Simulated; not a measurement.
# NaZn15O16 at 3 levels of theory: results, times and hardware

The system is a supercell of composition NaZn15O16. A run at the HSE06 level (32 atoms, 1×1×1 shifted k mesh) finished in 66 s, on one NVIDIA H100 GPU and 2 threads of an AMD EPYC 7R13 (Zen 3), building on an earlier run. Every run below took under five minutes.

Cell: 32 atoms, edges of 6.560, 6.560 and 10.588 Å, angles of 90°, 90° and 120°, 12.33 Å³ per atom. Single points with forces, run with an electronic-structure code. Settings: a 1×1×1 shifted k mesh; spin-polarised; total moment held. Each run used one NVIDIA H100 GPU and 2 threads of an AMD EPYC 7R13 (Zen 3).
- PBE (plane waves to 550 eV with PAW (an earlier set)): 4.3 s; gap 0.06 eV, largest force 0.011 eV/Å, net moment 1.00 μB
- r²SCAN (plane waves to 500 eV with PAW (an earlier set)): 4.7 s; gap 0.12 eV, largest force 0.161 eV/Å, net moment 1.00 μB
- HSE06 (plane waves to 420 eV with PAW (an earlier set); started from an earlier run; also populations, field gradients and analysis of states): 66 s; gap 0.76 eV, largest force 0.668 eV/Å, net moment 1.00 μB

No ratio to PBE is drawn for r²SCAN or HSE06, since the runs differ in settings. At one k point in this cell, the results of HSE06 may be off.

Times are wall-clock times, each measured once on a host shared with other jobs, which makes it rough. Other jobs may have used the GPU too. The program was a development build of December 2026, and later builds may differ in speed. With spin, its times can include a search for a lower state. Gaps lie between the cell's highest filled and lowest empty level on the k mesh. The 1×1×1 mesh is coarse, and a denser one would cost more. The results hold for the settings shown, and need not be converged.
